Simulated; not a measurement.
# The cost of calculations on Ga32N33

The system is a supercell of composition Ga32N33 with a charge of +1 per cell. A run at the HSE06 level (65 atoms, 1×1×1 shifted k mesh) finished in 42 s, on one NVIDIA GB300 GPU and 8 threads of an Arm Neoverse V2.

Cell: 65 atoms, edges of 8.996 Å, angles of 90°, 11.20 Å³ per atom. Single point with forces, populations and analysis of states, run with an electronic-structure code. Settings: plane waves to 420 eV with PAW; a 1×1×1 shifted k mesh; no spin polarisation; symmetry off. HSE06 took 42 s on one NVIDIA GB300 GPU and 8 threads of an Arm Neoverse V2. Result: gap 1.48 eV, largest force 1.179 eV/Å.

The forces show that the atoms are well away from equilibrium.

Starting cell: 65 atoms, edges of 8.996 Å, angles of 90°, 11.20 Å³ per atom. Its atoms' positions may differ from those above. Relaxation of the atoms, computed with an electronic-structure code. Further output: populations. Settings: plane waves to 420 eV with PAW; a 1×1×1 shifted k mesh; no spin polarisation; symmetry off. PBEsol took 16 s on one NVIDIA GB300 GPU and 8 threads of an Arm Neoverse V2. Result: gap 0.05 eV.

The HSE06 run was launched with `dft run in.yaml --threads 8 --pin off --max-ram 118750MiB --runs-dir r --events-out ev --progress --plain --backend cuda --devices 0,`.

Each time is the wall time of a single run on a shared host, where other jobs can slow it. Other jobs may have used the GPU too. The times of the program are those of a development build of December 2026. Gaps lie between the cell's highest filled and lowest empty level on the k mesh. The 1×1×1 mesh is coarse, and a denser one would cost more. The results hold for the settings shown, and need not be converged.
